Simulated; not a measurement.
# C5H7F: results and run times by method

C5H7F (SMILES C=CC(=C)CF) has 13 atoms, and is taken here as neutral and with spin multiplicity 1. A run at the CCSD(T)/def2-TZVPP level (284 basis functions) finished in 6.1 min, on 4 threads of an Arm Neoverse V1. Every run below took under ten minutes.

Neighbour distances: C–F 1.38 Å, C–C 1.33 to 1.50 Å, C–H 1.08 to 1.10 Å. Single points, computed with an electronic-structure code. Each one ran with 4 threads of an Arm Neoverse V1.

| Method | Basis | Energy (hartree) | Correlation energy (hartree) | HOMO–LUMO gap (eV) | Dipole (D) | Wall time | Notes |
| --- | --- | --- | --- | --- | --- | --- | --- |
| PBE-D4 | def2-TZVPP (284 functions) | −294.30442 | – | 4.04 | 1.43 | 3.1 s | also forces |
| r²SCAN-D4 | def2-TZVPP (284 functions) | −294.49626 | – | 4.36 | 1.50 | 6.0 s | also forces |
| PBE0-D4 | def2-TZVPP (284 functions) | −294.32661 | – | 5.97 | – | 3.3 s |  |
| ωB97M-V | def2-TZVPP (284 functions) | −294.53573 | – | 10.12 | 1.57 | 13 s | also forces |
| ωB97X-V | def2-TZVPP (284 functions) | −294.56416 | – | 10.31 | – | 9.0 s |  |
| B2PLYP | def2-TZVPP (284 functions) | −294.42303 | – | – | – | 7.5 s | 6 frozen orbitals |
| MP2 | def2-QZVPP (552 functions) | −294.07482 | −1.13621 | – | – | 40 s | 6 frozen orbitals |
| CCSD(T) | def2-TZVPP (284 functions) | −294.07398 | −1.14828 | – | – | 6.1 min | 6 frozen orbitals |

With matching settings and hardware, r²SCAN-D4/def2-TZVPP took about 1.9 times as long as PBE-D4/def2-TZVPP, and ωB97M-V/def2-TZVPP about 4.2 times. No ratio to PBE-D4/def2-TZVPP is drawn for the other higher levels, since the runs differ in settings.

The CCSD(T)/def2-TZVPP run was launched with `dft run in.yaml --threads 4 --pin off --events-out ev --progress --plain --max-ram 10444MiB`.

Each time is the wall time of a single run on a shared host, where other jobs can slow it. The times of the program are those of a development build of December 2026. Unless noted, its times include a search for a lower state from other starts. The results hold for the settings shown, and need not be converged.
